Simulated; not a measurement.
# How long does PBE0 take for Ru2H2?

Ru2H2 has 4 atoms, and is taken here with a charge of −1 and with spin multiplicity 2. A run at the PBE0-D4/def2-TZVPD level (98 basis functions) took 18 s, on 4 threads of an AMD EPYC, building on an earlier run. Every run below took under a minute.

Neighbour distances: Ru–Ru 2.59 Å, Ru–H 1.78 to 1.92 Å. Single points, computed with an electronic-structure code. Settings: def2-TZVPD (98 functions); unrestricted; no search from other starts; core potential; started from an earlier run. Each run used 4 threads of an AMD EPYC.
- PBE-D4 (also forces): 16 s; energy −190.96663 hartree
- revPBE-D4: 16 s; energy −191.05781 hartree
- B97M-V: 49 s; energy −190.90199 hartree
- r²SCAN-D4: 23 s; energy −190.98959 hartree
- PBE0-D4: 18 s; energy −190.87800 hartree

No ratio to PBE-D4 is drawn for B97M-V, r²SCAN-D4 or PBE0-D4, since the runs differ in settings. The highest filled level lies above zero in at least one run, where the extra charge is then held only by the finite basis. ⟨S²⟩ of the unrestricted determinant reaches 3.64, against 0.75 for a pure spin state.

The PBE0-D4 run was launched with `dft run in.yaml --threads 4 --pin off --events-out ev --progress --plain --max-ram 3916MiB`.

Each time is the wall time of a single run on a host shared with other jobs, which makes it rough. The times of the program are those of a development build of December 2026. Results belong to these settings; their convergence is not shown here.
